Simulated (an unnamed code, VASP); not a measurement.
# VHg at 2 levels of theory: results, times and hardware

The system is a crystal of composition VHg. A relaxation of cell and atoms at the r²SCAN level (2 atoms, 12×12×12 k mesh) needed 2.2 min in the unnamed code, on 1 thread of an Arm Neoverse V2.

Starting cell: 2 atoms, space group Pm-3m, edges of 3.407 Å, angles of 90°, 19.77 Å³ per atom. Relaxation of cell and atoms, computed with the unnamed code. Further output: populations. Settings: plane waves to 500 eV with PAW; a 12×12×12 k mesh; spin-polarised. r²SCAN took 2.2 min on 1 thread of an Arm Neoverse V2. Result: relaxed volume 18.15 Å³/atom, no gap, net moment 2.83 μB.

Another cell: 2 atoms, space group Pm-3m, edges of 3.315 Å, angles of 90°, 18.21 Å³ per atom. Single point with populations and fields on a grid, run with VASP 6.6.1. Settings: plane waves to 500 eV with PAW (Hg, V_sv); a 12×12×12 k mesh; spin-polarised; PBE. Result: no gap, pressure 0.5 GPa, net moment 2.39 μB.

The r²SCAN run was launched with `dft run input.yaml --threads 1 --pin off --max-ram 2560MiB --backend cpu --events-out ev --progress --plain --runs-dir out`.

Each time is the wall time of a single run on a host shared with other jobs, which makes it rough. The unnamed code was a development build of December 2026, and later builds may differ in speed. With spin, its times can include a search for a lower state. Some runs may not have reached the lowest state. The results hold for the settings shown, and need not be converged.
